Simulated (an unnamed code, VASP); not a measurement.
# The cost of calculations on Ni2CuO3

The system is a crystal of composition Ni2CuO3. A relaxation of cell and atoms at the r²SCAN level (6 atoms, 12×12×12 k mesh) finished in 12 min in the unnamed code, on 1 thread of an Intel Xeon 6975P-C (Granite Rapids).

Starting cell: 6 atoms, space group Immm, edges of 2.966, 4.194 and 5.136 Å, angles of 114.1°, 106.8° and 90°, 9.22 Å³ per atom. Relaxation of cell and atoms, run with the unnamed code. Further output: populations. Settings: plane waves to 500 eV with PAW; a 12×12×12 k mesh; spin-polarised. r²SCAN took 12 min on 1 thread of an Intel Xeon 6975P-C (Granite Rapids). Result: relaxed volume 9.15 Å³/atom, no gap, net moment 3.00 μB.

Starting cell: 6 atoms, space group Immm, edges of 5.168 Å, angles of 146.8°, 130.2° and 61.1°, 9.52 Å³ per atom. Relaxation of cell and atoms, computed with VASP 6.6.1. Further output: populations. Settings: plane waves to 600 eV with PAW (Cu, Ni, O); a 5×5×5 k mesh; spin-polarised; PBE. Result: relaxed volume 9.39 Å³/atom, no gap, net moment 2.74 μB.

The r²SCAN run was launched with `dft run input.yaml --threads 1 --pin off --max-ram 2560MiB --backend cpu --events-out ev --progress --plain --runs-dir out`.

Each time is the wall time of a single run on a host shared with other jobs, which makes it rough. The times of the unnamed code are those of a development build of December 2026. With spin, its times can include a search for a lower state. The 5×5×5 mesh is coarse. Some runs may not have reached the lowest state. The results hold for the settings shown, and need not be converged.
